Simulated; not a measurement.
# GaGeNH2F2: results and run times by method

GaGeNH2F2 (SMILES [NH]=[Ge+][GaH-]([F])[F]) has 7 atoms, and is taken here as neutral and with spin multiplicity 1. A run at the r²SCAN-D4/def2-SVP level (116 basis functions) took 2.3 s, on 2 threads of an Intel Xeon Platinum 8259CL (Cascade Lake).

Neighbour distances include: Ga–Ge 2.89 Å, Ga–F 1.74 Å, Ge–N 1.63 Å, Ga–H 1.50 Å. Single points, run with an electronic-structure code. Each run used 2 threads of an Intel Xeon Platinum 8259CL (Cascade Lake).
- r²SCAN-D4 (def2-SVP, 116 functions; no search from other starts): 2.3 s; energy −4256.71998 hartree, HOMO–LUMO gap 4.71 eV
- HF (STO-3G, 53 functions): 0.68 s; energy −4203.57749 hartree

No ratio is drawn from the two times, since the runs differ in settings.

The r²SCAN-D4/def2-SVP run was launched with `dft run input.yaml --threads 2 --pin off --max-ram 4350MiB --events-out events.jsonl --progress --plain --runs-dir runs`.

Times are wall-clock times, each measured once on a shared host, where other jobs can slow it. The program was a development build of December 2026, and later builds may differ in speed. Unless noted, its times include a search for a lower state from other starts. The results hold for the settings shown, and need not be converged.
